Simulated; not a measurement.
# SiH2SO2 at 2 levels of theory: results, times and hardware

SiH2SO2 (SMILES O=[Si]=O.S) has 6 atoms, and is taken here as neutral and with spin multiplicity 1. A run at the r²SCAN-D4/def2-SVP level (74 basis functions) needed 2.4 s, on 1 thread of an Intel Xeon at 2.5 GHz (Skylake/Cascade Lake).

Neighbour distances: Si–O 1.49 Å, S–H 1.33 Å. No bond of normal length joins SiO2 and H2S, which come within 3.21 Å. Single points, run with an electronic-structure code. Each one ran with 1 thread of an Intel Xeon at 2.5 GHz (Skylake/Cascade Lake).

| Method | Basis | Energy (hartree) | Wall time | Notes |
| --- | --- | --- | --- | --- |
| r²SCAN-D4 | def2-SVP (74 functions) | −838.87134 | 2.4 s | no search from other starts |
| HF | STO-3G (30 functions) | −827.45075 | 0.39 s |  |

No ratio is drawn from the two times, since the runs differ in settings.

The r²SCAN-D4/def2-SVP run was launched with `dft run input.yaml --threads 1 --pin off --max-ram 2610MiB --events-out events.jsonl --progress --plain --runs-dir runs`.

Times are wall-clock times, each measured once on a host shared with other jobs, which makes it rough. The program was a development build of December 2026, and later builds may differ in speed. Unless noted, its times include a search for a lower state from other starts. Results belong to these settings; their convergence is not shown here.
